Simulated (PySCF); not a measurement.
# How long does PBE0 take for C8H9BF2S?

C8H9BF2S (SMILES FB(F)c1ccc(C2CCC2)s1) has 21 atoms, and is taken here as neutral and with spin multiplicity 1. An NMR calculation at the PBE0/pcSseg-1 level (256 basis functions) took 58 s in PySCF, on 1 thread of an Arm Neoverse V2. Every run below took under a minute.

Neighbour distances include: C–S 1.72 to 1.73 Å, B–F 1.32 Å, C–C 1.38 to 1.55 Å, B–C 1.53 Å. NMR calculations, run with PySCF 2.14.0 (with in-house routines). Settings: pcSseg-1 (256 functions); density fitting. Hardware for each run: 1 thread of an Arm Neoverse V2.
- PBE0 (continuum solvent, chloroform): 58 s; mean C shielding 94.5 ppm, mean H shielding 27.76 ppm, HOMO–LUMO gap 5.49 eV
- WP04: 57 s; mean C shielding 80.8 ppm, mean H shielding 28.30 ppm, HOMO–LUMO gap 4.57 eV

No cost ratio is given, since the runs differ in settings.

Each time is the wall time of a single run on a host shared with other jobs, which makes it rough. The results hold for the settings shown, and need not be converged.
